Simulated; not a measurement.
# Ba2MgH6: results and run times by method

The system is a crystal of composition Ba2MgH6. A relaxation of cell and atoms at the r²SCAN level (9 atoms, 6×6×6 k mesh) finished in 66 s, on 1 thread of an Arm Neoverse V1.

Starting cell: 9 atoms, space group P-3m1, edges of 5.718, 5.718 and 4.538 Å, angles of 90°, 90° and 120°, 14.28 Å³ per atom. Relaxations of cell and atoms, run with an electronic-structure code. Settings: a 6×6×6 k mesh; no spin polarisation.

| Method | Basis | Relaxed volume (Å³/atom) | Gap (eV) | Wall time | Hardware |
| --- | --- | --- | --- | --- | --- |
| PBE | PAW, 420 eV | 14.17 | 2.93 | 29 s | 1 thread, Arm Neoverse V2 |
| PBEsol | PAW, 420 eV | 13.49 | 2.71 | 28 s | 2 threads, Arm Neoverse V1 |
| r²SCAN | PAW, 500 eV | 14.11 | 3.44 | 66 s | 1 thread, Arm Neoverse V1 |

No ratio to PBE is drawn for r²SCAN, since the runs differ in hardware and settings.

The r²SCAN run was launched with `dft run input.yaml --threads 1 --pin off --max-ram 2560MiB --backend cpu --events-out ev --progress --plain --runs-dir out`.

Times are wall-clock times, each measured once on a host shared with other jobs, which makes it rough. The program was a development build of December 2026, and later builds may differ in speed. Gaps are read on the k mesh, which can miss the band edges. The results hold for the settings shown, and need not be converged.
